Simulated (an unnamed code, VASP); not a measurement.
# How long does r²SCAN take for LaAgSb2?

The system is a periodic cell of composition LaAgSb2. A run at the r²SCAN level (32 atoms, 3×3×2 shifted k mesh) finished in 8.9 s in the unnamed code, on 8 threads of an Intel Xeon 6975P-C (Granite Rapids).

Cell: 32 atoms, space group P4/nmm, edges of 8.806, 8.806 and 11.098 Å, angles of 90°, 26.89 Å³ per atom. Single point with forces and stress, computed with the unnamed code. Settings: plane waves to 500 eV with PAW; a 3×3×2 shifted k mesh; no spin polarisation. r²SCAN took 8.9 s on 8 threads of an Intel Xeon 6975P-C (Granite Rapids). Result: no gap, pressure 0.0 GPa, largest force 0.013 eV/Å.

Another cell: 32 atoms, space group P4/nmm, edges of 8.744, 8.744 and 10.693 Å, angles of 90°, 25.55 Å³ per atom. Single point with forces, stress and fields on a grid, run with VASP 6.6.1. Settings: plane waves to 500 eV with PAW (Ag, La, Sb); a 3×3×2 shifted k mesh; no spin polarisation; PBEsol. Result: no gap, pressure 0.0 GPa, largest force 0.027 eV/Å.

The r²SCAN run was launched with `dft run input.yaml --threads 8 --pin off --max-ram 14336MiB --backend cpu --events-out ev --progress --plain --runs-dir out`.

Times are wall-clock times, each measured once on a host shared with other jobs, which makes it rough. The unnamed code was a development build of December 2026, and later builds may differ in speed. The results hold for the settings shown, and need not be converged.
